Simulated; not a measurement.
# How long does CCSD(T) take for C6H3NOS?

C6H3NOS (SMILES N#Cc1ccc(=S)oc1) has 12 atoms, and is taken here as neutral and with spin multiplicity 1. A run at the CCSD(T)/def2-SVP level (145 basis functions) took 34 s, on 4 threads of an Arm Neoverse V2.

Neighbour distances include: C–S 1.63 Å, C–O 1.33 to 1.40 Å, C–N 1.16 Å, C–C 1.36 to 1.44 Å. Single points, computed with an electronic-structure code. Each one ran with 4 threads of an Arm Neoverse V2.

| Method | Basis | Energy (hartree) | Correlation energy (hartree) | Wall time | Notes |
| --- | --- | --- | --- | --- | --- |
| MP2 | def2-TZVPP (332 functions) | −757.39067 | −1.50175 | 10 s | 13 frozen orbitals |
| CCSD(T) | def2-SVP (145 functions) | −756.65497 | −1.31424 | 34 s | 13 frozen orbitals |

No ratio is drawn from the two times, since the runs differ in settings.

Another geometry was used too. Neighbour distances include: C–S 1.64 Å, C–O 1.32 to 1.37 Å, C–N 1.15 Å, C–C 1.35 to 1.44 Å. Single point, run with an electronic-structure code. Settings: def2-SVP (145 functions); no search from other starts. r²SCAN-D4 took 1.9 s on 4 threads of an Arm Neoverse V2. Result: energy −757.94195 hartree.

The CCSD(T)/def2-SVP run was launched with `dft run input.yaml --threads 4 --pin off --max-ram 7830MiB --events-out events.jsonl --progress --plain --runs-dir runs`.

Times are wall-clock times, each measured once on a shared host, where other jobs can slow it. The program was a development build of December 2026, and later builds may differ in speed. Unless noted, its times include a search for a lower state from other starts. Results belong to these settings; their convergence is not shown here.
